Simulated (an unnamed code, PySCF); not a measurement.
# How long does PBE0 take for C3H8BOP?

C3H8BOP (SMILES CC#CBO.P) has 14 atoms, and is taken here as neutral and with spin multiplicity 1. A TDDFT calculation at the PBE0/def2-SVPD level (191 basis functions) finished in 16 s in PySCF, on 1 thread of an Arm Neoverse V2.

Neighbour distances include: B–O 1.34 Å, C–C 1.21 to 1.44 Å, B–C 1.52 Å, P–H 1.38 to 1.40 Å. No bond of normal length joins C3H5BO and PH3, which come within 2.54 Å. Single points, computed with the unnamed code. Each run used 2 threads of an Intel Xeon at 2.7 GHz.

| Method | Basis | Energy (hartree) | Notes |
| --- | --- | --- | --- |
| r²SCAN-D4 | def2-SVP (128 functions) | −560.10119 | no search from other starts |
| HF | STO-3G (42 functions) | −551.95315 |  |

Another geometry was used too. Neighbour distances include: B–O 1.34 Å, C–C 1.21 to 1.44 Å, B–C 1.52 Å, P–H 1.38 to 1.39 Å. No bond of normal length joins C3H5BO and PH3, which come within 2.53 Å. TDDFT calculation with polarisability, computed with PySCF 2.14.0 (with in-house routines). Settings: def2-SVPD (191 functions); density fitting. PBE0 (6 singlets and 2 triplets) took 16 s on 1 thread of an Arm Neoverse V2. Result: lowest singlet excitation 4.91 eV, HOMO–LUMO gap 6.05 eV.

The r²SCAN-D4/def2-SVP run was launched with `dft run input.yaml --threads 2 --pin off --max-ram 4350MiB --events-out events.jsonl --progress --plain --runs-dir runs`.

Each time is the wall time of a single run on a shared host, where other jobs can slow it. The unnamed code was a development build of December 2026. Results belong to these settings; their convergence is not shown here.
